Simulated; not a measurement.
# What PBE and CCSDT(Q) cost for AlPH3

AlPH3 has 5 atoms, and is taken here with a charge of +1 and with spin multiplicity 3, which need not be its ground state. A run at the CCSDT(Q)/cc-pVTZ level (110 basis functions) took 30 s, on one NVIDIA H100 GPU and 2 threads of an AMD EPYC 7R13 (Zen 3). Every run below took under a minute.

Neighbour distances: Al–P 2.34 Å, P–H 1.42 Å, Al–H 1.61 Å. Single points, run with an electronic-structure code. Settings: unrestricted.

| Method | Basis | Energy (hartree) | Correlation energy (hartree) | Wall time | Hardware | Notes |
| --- | --- | --- | --- | --- | --- | --- |
| PBE | cc-pVTZ (110 functions) | −584.91759 | – | 7.0 s | 1 × NVIDIA H100 + 2 threads, AMD EPYC 7R13 (Zen 3) |  |
| B97M-V | cc-pVTZ (110 functions) | −585.07187 | – | 10 s | 1 × NVIDIA H100 + 2 threads, AMD EPYC 7R13 (Zen 3) |  |
| r²SCAN | cc-pVTZ (110 functions) | −585.16492 | – | 9.0 s | 1 × NVIDIA H100 + 2 threads, AMD EPYC 7R13 (Zen 3) |  |
| HF | cc-pVTZ (110 functions) | −584.08860 | – | 2.4 s | 1 thread, AMD EPYC 7R13 (Zen 3) |  |
| B3LYP | cc-pVTZ (110 functions) | −585.26148 | – | 11 s | 1 × NVIDIA H100 + 2 threads, AMD EPYC 7R13 (Zen 3) |  |
| PBE0 | cc-pVTZ (110 functions) | −584.97184 | – | 9.5 s | 1 × NVIDIA H100 + 2 threads, AMD EPYC 7R13 (Zen 3) |  |
| ωB97M-V | cc-pVTZ (110 functions) | −585.16295 | – | 10 s | 1 × NVIDIA H100 + 2 threads, AMD EPYC 7R13 (Zen 3) |  |
| B2PLYP | cc-pVTZ (110 functions) | −584.97156 | – | 9.0 s | 1 × NVIDIA H100 + 2 threads, AMD EPYC 7R13 (Zen 3) | 10 frozen orbitals |
| RPA@PBE | cc-pVTZ (110 functions) | −584.46304 | −0.40727 | 9.5 s | 1 × NVIDIA H100 + 2 threads, AMD EPYC 7R13 (Zen 3) | 10 frozen orbitals |
| CCSD(T) | cc-pVTZ (110 functions) | −584.31447 | −0.22585 | 15 s | 1 × NVIDIA H100 + 2 threads, AMD EPYC 7R13 (Zen 3) | 10 frozen orbitals |
| CCSDT | STO-3G (21 functions) | −577.50459 | −0.08005 | 0.66 s | 1 thread, Arm Neoverse V1 | 10 frozen orbitals |
| CCSDT(Q) | cc-pVTZ (110 functions) | −584.31647 | −0.22785 | 30 s | 1 × NVIDIA H100 + 2 threads, AMD EPYC 7R13 (Zen 3) | 10 frozen orbitals |

No ratio to PBE/cc-pVTZ is drawn for the higher levels, because of different hardware or settings or searches for a lower state. CCSDT(Q)/cc-pVTZ lies 2.00 millihartree below CCSD(T)/cc-pVTZ.

The CCSDT(Q)/cc-pVTZ run was launched with `dft run in.yaml --threads 2 --pin off --events-out ev --progress --plain --max-ram 24576MiB --backend cuda --devices 0, --max-vram 18GiB`.

Times are wall-clock times, each measured once on a host shared with other jobs, which makes it rough. Other jobs may have used the GPU too. The times of the program are those of a development build of December 2026. Unless noted, its times include a search for a lower state from other starts. Results belong to these settings; their convergence is not shown here.
